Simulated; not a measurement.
# Timings for PF2: PBE, CCSD(T) and more

PF2 has 3 atoms, and is taken here with a charge of +1 and with spin multiplicity 3, which need not be its ground state. A run at the CCSD(T)/def2-QZVPP level (184 basis functions) needed 4.7 s, on one NVIDIA H100 GPU and 2 threads of an AMD EPYC 7R13 (Zen 3).

Neighbour distances: P–F 1.58 Å. Single points, computed with an electronic-structure code. Settings: unrestricted.

| Method | Basis | Energy (hartree) | Correlation energy (hartree) | Wall time | Hardware | Notes |
| --- | --- | --- | --- | --- | --- | --- |
| BLYP | def2-QZVPP (184 functions) | −540.72341 | – | 1.9 s | 1 × NVIDIA H100 + 2 threads, AMD EPYC 7R13 (Zen 3) |  |
| PBE | def2-QZVPP (184 functions) | −540.38424 | – | 1.7 s | 1 × NVIDIA H100 + 2 threads, AMD EPYC 7R13 (Zen 3) |  |
| B97M-V | def2-QZVPP (184 functions) | −540.54781 | – | 1.7 s | 1 × NVIDIA H100 + 2 threads, AMD EPYC 7R13 (Zen 3) |  |
| r²SCAN | def2-QZVPP (184 functions) | −540.61801 | – | 1.6 s | 1 × NVIDIA H100 + 2 threads, AMD EPYC 7R13 (Zen 3) |  |
| HF | def2-QZVPP (184 functions) | −539.33683 | – | 3.4 s | 1 thread, AMD EPYC 7R13 (Zen 3) |  |
| B3LYP | def2-QZVPP (184 functions) | −540.73242 | – | 1.4 s | 1 × NVIDIA H100 + 2 threads, AMD EPYC 7R13 (Zen 3) |  |
| PBE0 | def2-QZVPP (184 functions) | −540.39729 | – | 1.6 s | 1 × NVIDIA H100 + 2 threads, AMD EPYC 7R13 (Zen 3) |  |
| ωB97M-V | def2-QZVPP (184 functions) | −540.64528 | – | 2.1 s | 1 × NVIDIA H100 + 2 threads, AMD EPYC 7R13 (Zen 3) |  |
| B2PLYP | def2-QZVPP (184 functions) | −540.50669 | – | 2.8 s | 1 × NVIDIA H100 + 2 threads, AMD EPYC 7R13 (Zen 3) | 7 frozen orbitals |
| MP2 | cc-pVDZ (46 functions) | −539.64613 | −0.45297 | 1.6 s | 1 thread, Intel Xeon at 2.5 GHz | 7 frozen orbitals; density fitting |
| RPA@PBE | cc-pVDZ (46 functions) | −539.84837 | −0.70349 | 13 s | 1 thread, Intel Xeon at 2.5 GHz | 7 frozen orbitals |
| CCSD(T) | def2-QZVPP (184 functions) | −540.00992 | −0.67309 | 4.7 s | 1 × NVIDIA H100 + 2 threads, AMD EPYC 7R13 (Zen 3) | 7 frozen orbitals |
| CCSDT(Q) | cc-pVDZ (46 functions) | −539.67008 | −0.47681 | 2.3 min | 1 thread, Intel Xeon at 2.5 GHz | 7 frozen orbitals |

No ratio to PBE/def2-QZVPP is drawn for the higher levels, because of different hardware or settings or searches for a lower state. A busy host probably lengthened the run of RPA@PBE/cc-pVDZ.

The CCSD(T)/def2-QZVPP run was launched with `dft run in.yaml --threads 2 --pin off --events-out ev --progress --plain --max-ram 23808MiB --backend cuda --devices 0, --max-vram 18GiB`.

Each time is the wall time of a single run on a host shared with other jobs, which makes it rough. Other jobs may have used the GPU too. The times of the program are those of a development build of December 2026. Unless noted, its times include a search for a lower state from other starts. Results belong to these settings; their convergence is not shown here.
